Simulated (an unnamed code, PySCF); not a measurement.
# The cost of calculations on MoNH2SOCl

MoNH2SOCl has 7 atoms, and is taken here with a charge of +1 and with spin multiplicity 2. A run at the CCSD(T)/def2-SVP level (105 basis functions) finished in 14 min in the unnamed code, on 1 thread of an Arm Neoverse V2.

Neighbour distances include: Mo–Cl 2.26 Å, Mo–S 2.11 Å, Mo–O 1.67 Å, Mo–N 1.91 Å. Single points, run with the unnamed code. Settings: def2-SVP (105 functions); unrestricted; core potential. Each run used 1 thread of an Arm Neoverse V2.

| Method | Energy (hartree) | Correlation energy (hartree) | Wall time | Notes |
| --- | --- | --- | --- | --- |
| PBE | −1056.77826 | – | 44 s |  |
| SVWN5 | −1053.31188 | – | 22 s |  |
| HF | −1054.40148 | – | 1.7 min |  |
| MP2 | −1055.35841 | −0.95693 | 2.8 min | 12 frozen orbitals |
| CCSD(T) | −1055.46613 | −1.06465 | 14 min | 12 frozen orbitals |

No ratio to PBE is drawn for MP2 or CCSD(T), because of different settings or searches for a lower state. ⟨S²⟩ of the unrestricted determinant reaches 1.76, against 0.75 for a pure spin state. MP2 gives 90 % of the correlation energy of CCSD(T). The T1 diagnostic reaches 0.086, so coupled cluster is less dependable here than usual.

The geometry is the same as above. Single point, computed with PySCF 2.14.0. Settings: def2-SVP (105 functions); unrestricted; density fitting; core potential. PBE0 result: energy −1058.81887 hartree.

The CCSD(T) run was launched with `dft run in.yaml --threads 1 --pin off --max-ram 2610MiB --events-out events.jsonl --progress --plain --runs-dir runs`.

Times are wall-clock times, each measured once on a host shared with other jobs, which makes it rough. The unnamed code was a development build of December 2026, and later builds may differ in speed. Unless noted, its times include a search for a lower state from other starts. Results belong to these settings; their convergence is not shown here.
